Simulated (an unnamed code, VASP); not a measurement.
# Timings for ZrSi15C15: PBE, r²SCANh and more

The system is a supercell of composition ZrSi15C15 with a charge of +2 per cell. A run at the r²SCANh level (31 atoms, 1×1×1 k mesh) needed 4.9 min in VASP, with 1 MPI rank on an AMD EPYC (Zen 5).

Cell: 31 atoms, edges of 6.188, 6.188 and 10.129 Å, angles of 90°, 90° and 120°, 10.83 Å³ per atom. Single points with forces and stress, computed with VASP 6.6.1. Settings: a 1×1×1 k mesh; no spin polarisation.

| Method | Basis | Largest force (eV/Å) | Wall time | Hardware | Notes |
| --- | --- | --- | --- | --- | --- |
| PBE | PAW (C, Si, Zr_sv), 520 eV | 0.035 | 2.6 min | 1 MPI rank, Intel Xeon Platinum 8259CL (Cascade Lake) |  |
| r²SCANh | PAW (C, Si, Zr_sv), 580 eV | 0.266 | 4.9 min | 1 MPI rank, AMD EPYC (Zen 5) | PRECFOCK = Fast; also fields on a grid |

No ratio is drawn from the two times, since the runs differ in hardware and settings. The time of r²SCANh includes a first step with PBE, which took 49 s.

Cell: 31 atoms, edges of 6.188, 6.188 and 10.129 Å, angles of 90°, 90° and 120°, 10.83 Å³ per atom. Its atoms' positions may differ from those above. Single points with forces, run with the unnamed code. Settings: no spin polarisation. Each one ran with 8 threads of an Intel Xeon Platinum 8488C (Sapphire Rapids).

| Method | Basis | k mesh | Gap (eV) | Largest force (eV/Å) |
| --- | --- | --- | --- | --- |
| PBE | PAW (an earlier set), 420 eV | 2×2×2 shifted | 1.17 | 0.739 |
| r²SCAN | PAW (an earlier set), 500 eV | 1×1×1 shifted | 2.26 | 0.178 |

Each step of the r²SCANh run was launched with `mpirun -np 1 vasp_gam > vasp.out`.

Each time is the wall time of a single run on a host shared with other jobs, which makes it rough. The unnamed code was a development build of December 2026. Gaps lie between the cell's highest filled and lowest empty level on the k mesh. The 1×1×1 mesh is coarse, and a denser one would cost more. Results belong to these settings; their convergence is not shown here.
